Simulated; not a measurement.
# CHF2NSi at 11 levels of theory: results, times and hardware

CHF2NSi (SMILES FC1=N[SiH]1F) has 6 atoms, and is taken here as neutral and with spin multiplicity 1. A run at the CCSD(T)/def2-TZVPP level (180 basis functions) needed 53 s, on 2 threads of an Arm Neoverse V2. Every run below took under a minute.

Neighbour distances include: Si–F 1.58 Å, Si–N 1.76 Å, Si–C 1.75 Å, C–F 1.31 Å. Single points, run with an electronic-structure code. Each run used 2 threads of an Arm Neoverse V2.

| Method | Basis | Energy (hartree) | Correlation energy (hartree) | HOMO–LUMO gap (eV) | Dipole (D) | Wall time | Notes |
| --- | --- | --- | --- | --- | --- | --- | --- |
| BLYP-D4 | def2-TZVPP (180 functions) | −582.76137 | – | 4.49 | – | 1.6 s |  |
| revPBE-D4 | def2-TZVPP (180 functions) | −582.64588 | – | 4.49 | – | 1.6 s |  |
| B97M-V | def2-TZVPP (180 functions) | −582.63380 | – | 5.12 | – | 6.5 s |  |
| r²SCAN-D4 | def2-TZVPP (180 functions) | −582.63037 | – | 4.94 | 2.21 | 3.6 s | also forces |
| BHLYP-D4 | def2-TZVPP (180 functions) | −582.66233 | – | 9.28 | – | 2.1 s |  |
| HSE06-D4 | def2-TZVPP (180 functions) | −582.35052 | – | 6.13 | – | 2.4 s |  |
| PBE0-D4 | def2-TZVPP (180 functions) | −582.36948 | – | 6.92 | – | 2.2 s |  |
| PBE-QIDH | def2-TZVPP (180 functions) | −582.24055 | – | – | – | 4.0 s | 9 frozen orbitals |
| MP2 | def2-QZVPP (328 functions) | −581.91053 | −1.02935 | – | – | 12 s | 9 frozen orbitals |
| RPA@PBE | def2-TZVPP (180 functions) | −582.24533 | −1.45377 | – | – | 3.6 s | 9 frozen orbitals |
| CCSD(T) | def2-TZVPP (180 functions) | −581.85438 | −0.99586 | – | – | 53 s | 9 frozen orbitals |

On like hardware and at like settings, PBE-QIDH/def2-TZVPP took about 2.4 times as long as BLYP-D4/def2-TZVPP, RPA@PBE/def2-TZVPP about 2.2 times and CCSD(T)/def2-TZVPP about 32 times. No ratio to BLYP-D4/def2-TZVPP is drawn for r²SCAN-D4/def2-TZVPP or MP2/def2-QZVPP, since the runs differ in settings.

The CCSD(T)/def2-TZVPP run was launched with `dft run in.yaml --threads 2 --pin off --events-out ev --progress --plain --max-ram 4352MiB`.

Times are wall-clock times, each measured once on a shared host, where other jobs can slow it. The times of the program are those of a development build of December 2026. Unless noted, its times include a search for a lower state from other starts. Results belong to these settings; their convergence is not shown here.
